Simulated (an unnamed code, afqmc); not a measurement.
# PHS: results and run times by method

PHS has 3 atoms, and is taken here as neutral and with spin multiplicity 1. A run at the CCSDT(Q)/cc-pVDZ level (41 basis functions) finished in 2.3 s in the unnamed code, on 1 thread of an Intel Xeon 6975P-C (Granite Rapids).

Neighbour distances: P–S 1.96 Å, S–H 1.37 Å. The geometry need not be a minimum. Single points, run with the unnamed code.

| Method | Basis | Energy (hartree) | Correlation energy (hartree) | Wall time | Hardware | Notes |
| --- | --- | --- | --- | --- | --- | --- |
| PBE | cc-pVDZ (41 functions) | −739.76434 | – | 1.5 s | 1 thread, Intel Xeon 6975P-C (Granite Rapids) | unrestricted |
| B97M-V | cc-pVDZ (41 functions) | −739.90469 | – | 6.0 s | 1 thread, Intel Xeon 6975P-C (Granite Rapids) | unrestricted |
| r²SCAN | cc-pVDZ (41 functions) | −740.03973 | – | 3.9 s | 1 thread, Intel Xeon 6975P-C (Granite Rapids) | unrestricted |
| HF | cc-pVDZ (41 functions) | −738.81796 | – | 0.57 s | 1 thread, Intel Xeon 6975P-C (Granite Rapids) | unrestricted |
| B3LYP | cc-pVDZ (41 functions) | −740.12795 | – | 2.2 s | 1 thread, Intel Xeon 6975P-C (Granite Rapids) | unrestricted |
| PBE0 | cc-pVDZ (41 functions) | −739.82533 | – | 1.7 s | 1 thread, Intel Xeon 6975P-C (Granite Rapids) | unrestricted |
| ωB97M-V | cc-pVDZ (41 functions) | −740.04640 | – | 5.5 s | 1 thread, Intel Xeon 6975P-C (Granite Rapids) | unrestricted |
| B2PLYP | cc-pVDZ (41 functions) | −739.81799 | – | 1.9 s | 1 thread, Intel Xeon 6975P-C (Granite Rapids) | 10 frozen orbitals; unrestricted |
| MP2 | cc-pVDZ (41 functions) | −739.04346 | −0.24641 | 1.3 s | 1 thread, Arm Neoverse V1 | no frozen orbitals; also forces |
| RPA@PBE | cc-pVDZ (41 functions) | −739.19094 | −0.39804 | 2.1 s | 1 thread, Intel Xeon 6975P-C (Granite Rapids) | 10 frozen orbitals; unrestricted |
| SC-NEVPT2(4,8) | 6-31G (28 functions) | −738.77762 | – | 1.2 s | 1 thread, Intel Xeon 6975P-C (Granite Rapids) | frozen core |
| CCSD(T) | cc-pVDZ (41 functions) | −739.07508 | −0.25712 | 2.6 s | 1 thread, Intel Xeon 6975P-C (Granite Rapids) | 10 frozen orbitals; unrestricted |
| CCSDT(Q) | cc-pVDZ (41 functions) | −739.07512 | −0.27808 | 2.3 s | 1 thread, Intel Xeon 6975P-C (Granite Rapids) | 10 frozen orbitals |

No ratio to PBE/cc-pVDZ is drawn for the higher levels, because of different hardware or settings or searches for a lower state. ⟨S²⟩ of the unrestricted determinant reaches 0.91, against 0.00 for a pure spin state. The T1 diagnostic reaches 0.052, so coupled cluster is less dependable here than usual.

The geometry is the same as above. Single point, computed with afqmc (an in-house AFQMC program). Settings: cc-pVDZ (41 functions); unrestricted; 12 correlated electrons; integrals made beforehand. AFQMC/HF (phaseless, with the HF trial state; statistical error 1.56 millihartree) result: energy −739.07056 hartree.

The CCSDT(Q)/cc-pVDZ run was launched with `dft run in.yaml --threads 1 --pin off --events-out ev --progress --plain --max-ram 2393MiB`.

Each time is the wall time of a single run on a host shared with other jobs, which makes it rough. The times of the unnamed code are those of a development build of December 2026. Unless noted, its times include a search for a lower state from other starts. Results belong to these settings; their convergence is not shown here.
